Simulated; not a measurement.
# Al3BN4 at 2 levels of theory: results, times and hardware

The system is a periodic cell of composition Al3BN4. A run at the HSE06 level (96 atoms, 1×1×1 shifted k mesh) finished in 47 s, on one NVIDIA H100 GPU and 2 threads of an AMD EPYC 7R13 (Zen 3).

Cell: 96 atoms, space group P1, edges of 8.943, 10.323 and 9.577 Å, angles of 90°, 9.21 Å³ per atom. Single point with forces, populations and analysis of states, run with an electronic-structure code. Settings: plane waves to 420 eV with PAW; a 1×1×1 shifted k mesh; no spin polarisation; symmetry off. HSE06 took 47 s on one NVIDIA H100 GPU and 2 threads of an AMD EPYC 7R13 (Zen 3). Result: gap 5.59 eV, largest force 0.230 eV/Å.

Starting cell: 96 atoms, space group P1, edges of 8.912, 10.290 and 9.577 Å, angles of 90°, 9.15 Å³ per atom. Relaxation of the atoms and part of the cell, computed with an electronic-structure code. Further output: populations and fields on a grid. Settings: plane waves to 420 eV with PAW; a 1×1×1 shifted k mesh; no spin polarisation; symmetry off. PBEsol took 37 s on one NVIDIA H100 GPU and 2 threads of an AMD EPYC 7R13 (Zen 3). Result: relaxed volume 9.21 Å³/atom, gap 4.19 eV.

The HSE06 run was launched with `dft run in.yaml --threads 2 --pin off --max-ram 20900MiB --runs-dir r --events-out ev --progress --plain --backend cuda --devices 0, --max-vram 18GiB`.

Times are wall-clock times, each measured once on a shared host, where other jobs can slow it. Other jobs may have used the GPU too. The times of the program are those of a development build of December 2026. Gaps are read on the k mesh, which can miss the band edges. The 1×1×1 mesh is coarse, and a denser one would cost more. The results hold for the settings shown, and need not be converged.
